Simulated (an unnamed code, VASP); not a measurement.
How long does r²SCAN take for Na4SeS?

The system is a crystal of composition Na4SeS. A relaxation of cell and atoms at the r²SCAN+rVV10 level (6 atoms, 6×6×6 k mesh) finished in 40 min in VASP, with 1 MPI rank on an AMD EPYC (Zen 5).

Starting cell: 6 atoms, space group I4/mmm, edges of 5.847 Å, angles of 114°, 114° and 100.8°, 25.21 Å³ per atom. Relaxation of cell and atoms, computed with VASP 6.6.1. Settings: plane waves to 550 eV with PAW (Na_pv, S, Se); a 6×6×6 k mesh; no spin polarisation. r²SCAN+rVV10 took 40 min with 1 MPI rank on an AMD EPYC (Zen 5). Result: relaxed volume 24.91 Å³/atom, gap 0.72 eV.

The time of r²SCAN+rVV10 includes a first relaxation with PBE, which took 7.9 min.

Starting cell: 12 atoms, space group P1, edges of 5.830, 5.799 and 11.966 Å, angles of 113.9°, 114° and 100.9°, 25.51 Å³ per atom. Relaxation of cell and atoms, run with the unnamed code. Settings: plane waves to 420 eV with PAW; a 4×4×4 k mesh; no spin polarisation; PBEsol. Result: relaxed volume 25.20 Å³/atom, gap 0.25 eV.

Each step of the r²SCAN+rVV10 run was launched with:
    mpirun -np 1 vasp_std > vasp.out

Times are wall-clock times, each measured once on a shared host, where other jobs can slow it. Gaps are read on the k mesh, which can miss the band edges. Results belong to these settings; their convergence is not shown here.
